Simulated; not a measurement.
B3SiHBr at 2 levels of theory: results, times and hardware

B3SiHBr (SMILES BrB1[BH-]2[B][Si+]12) has 6 atoms, and is taken here as neutral and with spin multiplicity 2. A run at the CCSD(T)/def2-SVP level (97 basis functions) took 33 s, on 2 threads of an Arm Neoverse V1. Every run below took under a minute.

Neighbour distances: B–Br 1.87 Å, B–Si 1.92 to 2.07 Å, B–B 1.63 to 1.66 Å, B–H 1.21 Å. Single points, run with an electronic-structure code. Settings: unrestricted. Each run used 2 threads of an Arm Neoverse V1.

Method   Basis                       Energy (hartree)  Correlation energy (hartree)  Wall time  Notes
MP2      def2-TZVPP (197 functions)  −2936.52436       −0.64541                      22 s       17 frozen orbitals
CCSD(T)  def2-SVP (97 functions)     −2935.99409       −0.60977                      33 s       17 frozen orbitals

No cost ratio is given, since the runs differ in settings. ⟨S²⟩ of the unrestricted determinant reaches 1.25, against 0.75 for a pure spin state.

The CCSD(T)/def2-SVP run was launched with:
    dft run input.yaml --threads 2 --pin off --max-ram 4350MiB --events-out events.jsonl --progress --plain --runs-dir runs

Each time is the wall time of a single run on a host shared with other jobs, which makes it rough. The program was a development build of December 2026, and later builds may differ in speed. Unless noted, its times include a search for a lower state from other starts. Results belong to these settings; their convergence is not shown here.
